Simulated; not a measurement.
# NaMgCu2H2Se2O10 at 2 levels of theory: results, times and hardware

The system is a periodic cell of composition NaMgCu2H2Se2O10. A run at the r²SCAN level (18 atoms, 7×7×5 k mesh) took 10 min, on 2 threads of an Intel Xeon at 2.5 GHz (Skylake/Cascade Lake).

Cell: 18 atoms, edges of 5.992, 6.013 and 7.725 Å, angles of 69°, 69.2° and 61.7°, 12.38 Å³ per atom. Single points with forces, stress, populations and field gradients, computed with an electronic-structure code. Settings: no spin polarisation. Each run used 2 threads of an Intel Xeon at 2.5 GHz (Skylake/Cascade Lake).

| Method | Basis | k mesh | Gap (eV) | Pressure (GPa) | Largest force (eV/Å) | Wall time |
| --- | --- | --- | --- | --- | --- | --- |
| PBE | PAW, 420 eV | 6×6×5 | none | −0.5 | 0.303 | 4.1 min |
| r²SCAN | PAW, 500 eV | 7×7×5 | none | −5.7 | 1.088 | 10 min |

No cost ratio is given, since the runs differ in settings.

The r²SCAN run was launched with `dft run input.yaml --threads 2 --pin off --max-ram 5120MiB --backend cpu --events-out ev --progress --plain --runs-dir out`.

Times are wall-clock times, each measured once on a shared host, where other jobs can slow it. The program was a development build of December 2026, and later builds may differ in speed. Results belong to these settings; their convergence is not shown here.
